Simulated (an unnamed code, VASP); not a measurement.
# How long does r²SCAN take for NH4Br?

The system is a crystal of composition NH4Br. A relaxation of cell and atoms at the r²SCAN+rVV10 level (6 atoms, 8×8×8 k mesh) needed 19 min in VASP, with 1 MPI rank on an Intel Xeon.

Starting cell: 6 atoms, space group I4/mmm, edges of 3.904 Å, angles of 114.4°, 114.4° and 99.9°, 7.48 Å³ per atom. Relaxation of cell and atoms, run with VASP 6.6.1. Settings: plane waves to 660 eV with PAW (Br, H, N); an 8×8×8 k mesh; no spin polarisation. r²SCAN+rVV10 took 19 min with 1 MPI rank on an Intel Xeon. Result: relaxed volume 7.48 Å³/atom, no gap.

The time of r²SCAN+rVV10 includes a first relaxation with PBE, which took 68 s.

Starting cell: 6 atoms, space group I422, edges of 4.461 Å, angles of 105.2°, 105.2° and 118.4°, 11.18 Å³ per atom. Relaxation of cell and atoms, computed with the unnamed code. Settings: plane waves to 420 eV with PAW; a 6×6×6 k mesh; no spin polarisation; PBEsol. Result: relaxed volume 7.48 Å³/atom, no gap.

Each step of the r²SCAN+rVV10 run was launched with `mpirun -np 1 vasp_std > vasp.out`.

Times are wall-clock times, each measured once on a host shared with other jobs, which makes it rough. The unnamed code was a development build of December 2026. The results hold for the settings shown, and need not be converged.
